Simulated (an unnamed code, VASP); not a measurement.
# The cost of calculations on ZrBr

The system is a crystal of composition ZrBr. A run at the r²SCAN level (4 atoms, 12×12×4 k mesh) took 37 min in VASP, with 1 MPI rank on an Intel Xeon Platinum 8259CL (Cascade Lake).

Cell: 4 atoms, space group C2/m, edges of 3.531, 3.531 and 10.037 Å, angles of 103.5°, 103.5° and 60.2°, 26.15 Å³ per atom. Single points with forces and stress, computed with VASP 6.6.1. Settings: no spin polarisation.

| Method | Basis | k mesh | Gap (eV) | Pressure (GPa) | Largest force (eV/Å) | Wall time | Hardware | Notes |
| --- | --- | --- | --- | --- | --- | --- | --- | --- |
| LDA | PAW (Br, Zr_sv), 500 eV | 14×14×4 | none | −4.5 | 0.408 | 6.8 min | 1 MPI rank, AMD EPYC (Zen 5) |  |
| PBE | PAW (Br, Zr_sv), 500 eV | 4×4×1 shifted | 0.02 | 0.6 | 0.285 | 24 s | 1 MPI rank, Intel Xeon Platinum 8375C (Ice Lake) |  |
| r²SCAN | PAW (Br, Zr_sv), 520 eV | 12×12×4 | 0.01 | 0.0 | 0.021 | 37 min | 1 MPI rank, Intel Xeon Platinum 8259CL (Cascade Lake) | also field gradients |

No ratio to PBE is drawn for r²SCAN, since the runs differ in hardware and settings. The time of r²SCAN includes a first step with PBE, which took 5.5 min.

Starting cell: 4 atoms, edges of 3.477, 3.477 and 9.845 Å, angles of 100.3°, 100.3° and 60°, 25.22 Å³ per atom. Relaxation of cell and atoms, computed with the unnamed code. Further output: fields on a grid. Settings: plane waves to 500 eV with PAW; an 8×8×4 k mesh; no spin polarisation; r²SCAN+rVV10. Result: relaxed volume 25.08 Å³/atom, no gap.

Each step of the r²SCAN run was launched with `mpirun -np 1 vasp_std > vasp.out`.

Times are wall-clock times, each measured once on a host shared with other jobs, which makes it rough. Gaps are read on the k mesh, which can miss the band edges. Results belong to these settings; their convergence is not shown here.
